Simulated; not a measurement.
# Hf2H4O6 at 3 levels of theory: results, times and hardware

Hf2H4O6 has 12 atoms, and is taken here with a charge of +1 and with spin multiplicity 2. A run at the B3LYP-D4/def2-TZVP level (290 basis functions) finished in 53 s, on 4 threads of an Arm Neoverse V2, building on an earlier run.

Neighbour distances include: Hf–Hf 3.02 Å, Hf–O 1.92 to 2.20 Å, O–O 1.50 Å, Hf–H 1.85 Å. Single points, computed with an electronic-structure code. Settings: def2-TZVP (290 functions); unrestricted; no search from other starts; core potential. Hardware for each run: 4 threads of an Arm Neoverse V2.

| Method | Energy (hartree) | Wall time | Notes |
| --- | --- | --- | --- |
| PBE-D4 | −549.43309 | 15 s | started from an earlier run |
| B3LYP-D4 | −549.85813 | 53 s | started from an earlier run |
| PBE0-D4 | −549.30749 | 59 s |  |

No ratio to PBE-D4 is drawn for B3LYP-D4 or PBE0-D4, because of different settings or a start from an earlier run.

The B3LYP-D4 run was launched with `dft run in.yaml --threads 4 --pin off --events-out ev --progress --plain --max-ram 4787MiB`.

Each time is the wall time of a single run on a host shared with other jobs, which makes it rough. The times of the program are those of a development build of December 2026. Results belong to these settings; their convergence is not shown here.
